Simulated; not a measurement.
# How long does CCSD(T) take for H4?

H4 (SMILES [H][H].[H][H]) has 4 atoms, and is taken here as neutral and with spin multiplicity 1. A run at the CCSD(T)/def2-QZVPPD level (132 basis functions) needed 2.2 s, on 2 threads of an Arm Neoverse V1. Every run below took under ten seconds.

Neighbour distances: H–H 0.75 Å. No bond of normal length joins H2 and H2, which come within 2.87 Å. Single points, run with an electronic-structure code. Each run used 2 threads of an Arm Neoverse V1.

| Method | Basis | Energy (hartree) | Correlation energy (hartree) | Wall time | Notes |
| --- | --- | --- | --- | --- | --- |
| BLYP-D4 | def2-TZVPPD (68 functions) | −2.33953 | – | 0.20 s |  |
| PBE-D4 | def2-TZVPPD (68 functions) | −2.33281 | – | 0.20 s |  |
| B97M-V | def2-TZVPPD (68 functions) | −2.34524 | – | 0.65 s |  |
| r²SCAN-D4 | def2-TZVPPD (68 functions) | −2.34246 | – | 0.50 s |  |
| HF | STO-3G (4 functions) | −2.23270 | – | 0.05 s |  |
| B3LYP-D4 | def2-TZVPPD (68 functions) | −2.36032 | – | 0.20 s |  |
| HSE06-D4 | def2-TZVPPD (68 functions) | −2.33637 | – | 0.25 s |  |
| ωB97M-V | def2-TZVPPD (68 functions) | −2.32282 | – | 1.1 s |  |
| B2PLYP | def2-TZVPPD (68 functions) | −2.33992 | – | 0.25 s | no frozen orbitals |
| CCSD(T) | def2-TZVPPD (68 functions) | −2.34506 | −0.07927 | 0.25 s | no frozen orbitals |
| CCSD(T) | def2-QZVPPD (132 functions) | −2.34788 | −0.08103 | 2.2 s | no frozen orbitals |

No ratio to PBE-D4/def2-TZVPPD is drawn for the higher levels, because of different settings or a very short run.

The CCSD(T)/def2-QZVPPD run was launched with `dft run in.yaml --threads 2 --pin off --events-out ev --progress --plain --max-ram 5222MiB`.

Each time is the wall time of a single run on a host shared with other jobs, which makes it rough. The program was a development build of December 2026, and later builds may differ in speed. Unless noted, its times include a search for a lower state from other starts. Results belong to these settings; their convergence is not shown here.
